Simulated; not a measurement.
Timings for Al5N4H16: PBE, PBE0 and more

Al5N4H16 has 25 atoms, and is taken here as neutral and with spin multiplicity 2. A run at the PBE0-D4/def2-TZVP level (405 basis functions) took 11 s, on one NVIDIA H100 GPU and 2 threads of an AMD EPYC 7R13 (Zen 3). Every run below took under a minute.

Neighbour distances: Al–N 1.93 to 1.98 Å, Al–H 1.62 to 1.65 Å, N–H 1.03 to 1.04 Å. Single points, run with an electronic-structure code. Settings: unrestricted. Hardware for each run: one NVIDIA H100 GPU and 2 threads of an AMD EPYC 7R13 (Zen 3).

Method     Basis                      Energy (hartree)  Wall time  Notes
PBE-D4     def2-TZVP (405 functions)  −1440.19031       8.5 s      no search from other starts; density fitting; started from an earlier run
PBE0-D4    def2-TZVP (405 functions)  −1440.31332       11 s       no search from other starts; density fitting
ωB97M-V    def2-SVPD (328 functions)  −1440.26039       16 s
B2GP-PLYP  STO-3G (81 functions)      −1422.21882       20 s       29 frozen orbitals; no search from other starts; also forces

No ratio to PBE-D4/def2-TZVP is drawn for PBE0-D4/def2-TZVP, ωB97M-V/def2-SVPD or B2GP-PLYP/STO-3G, since the runs differ in settings.

The PBE0-D4/def2-TZVP run was launched with:
    dft run in.yaml --threads 2 --pin off --events-out ev --progress --plain --max-ram 32768MiB --backend cuda --devices 0, --max-vram 18GiB

Each time is the wall time of a single run on a host shared with other jobs, which makes it rough. Other jobs may have used the GPU too. The times of the program are those of a development build of December 2026. Unless noted, its times include a search for a lower state from other starts. Results belong to these settings; their convergence is not shown here.
